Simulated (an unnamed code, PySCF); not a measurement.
Timings for SnNH3F: PBE, ωB97M-V and more

SnNH3F (SMILES [NH2][SnH][F]) has 6 atoms, and is taken here as neutral and with spin multiplicity 2. A geometry optimisation at the ωB97M-V/def2-SVP level (69 basis functions) needed 2.1 min in the unnamed code, on 1 thread of an Arm Neoverse V1.

Neighbour distances at the start: Sn–F 1.98 Å, Sn–N 2.10 Å, Sn–H 1.79 Å, N–H 1.03 Å. Geometry optimisations, run with the unnamed code. Settings: def2-SVP (69 functions); unrestricted; core potential.

Method   Energy (hartree)  Dipole (D)  Wall time  Hardware
PBE-D4   −370.40511        3.20        13 s       1 thread, Arm Neoverse V1
HF       −368.85177        3.50        23 s       1 thread, Arm Neoverse V2
ωB97M-V  −370.45802        3.25        2.1 min    1 thread, Arm Neoverse V1

No ratio to PBE-D4 is drawn for ωB97M-V, because of possibly different numbers of steps.

Another geometry was used too. Neighbour distances: Sn–F 1.94 Å, Sn–N 2.03 Å, Sn–H 1.75 Å, N–H 1.01 Å. Single points with forces, computed with PySCF 2.14.0. Settings: def2-SVP (69 functions); unrestricted; core potential. Each run used 1 thread of an Intel Xeon Platinum 8488C (Sapphire Rapids).

Method  Energy (hartree)  Dipole (D)
r²SCAN  −370.57273        3.26
HF      −368.85101        3.89
PBE0    −370.40844        3.33

The ωB97M-V run was launched with:
    dft run input.yaml --threads 1 --pin off --max-ram 2560MiB --backend cpu --events-out ev --progress --plain --runs-dir out

Times are wall-clock times, each measured once on a shared host, where other jobs can slow it. The times of the unnamed code are those of a development build of December 2026. Unless noted, its times include a search for a lower state from other starts. Results belong to these settings; their convergence is not shown here.
